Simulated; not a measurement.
# Ti2Si2: results and run times by method

Ti2Si2 has 4 atoms, and is taken here as neutral and with spin multiplicity 1. A run at the PBE-QIDH/def2-TZVP level (164 basis functions) finished in 12 s, on 4 threads of an Arm Neoverse V2, building on an earlier run. Every run below took under a minute.

Neighbour distances: Ti–Ti 2.19 Å, Ti–Si 2.39 to 2.55 Å, Si–Si 2.19 Å. Single points, computed with an electronic-structure code. Settings: def2-TZVP (164 functions); no search from other starts; started from an earlier run. Each one ran with 4 threads of an Arm Neoverse V2.
- PBE-D4 (also forces): 2.6 s; energy −2277.07282 hartree, HOMO–LUMO gap 0.07 eV, dipole 5.60 D
- r²SCAN-D4: 6.0 s; energy −2277.65029 hartree, HOMO–LUMO gap 0.39 eV
- CAM-B3LYP-D4: 11 s; energy −2277.77128 hartree, HOMO–LUMO gap 4.10 eV
- PBE0-D4: 4.2 s; energy −2277.10126 hartree, HOMO–LUMO gap 2.01 eV
- PBE-QIDH (20 frozen orbitals): 12 s; energy −2276.65678 hartree

No ratio to PBE-D4 is drawn for the higher levels, since the runs differ in settings.

The PBE-QIDH run was launched with `dft run in.yaml --threads 4 --pin off --events-out ev --progress --plain --max-ram 4787MiB`.

Times are wall-clock times, each measured once on a shared host, where other jobs can slow it. The program was a development build of December 2026, and later builds may differ in speed. The results hold for the settings shown, and need not be converged.
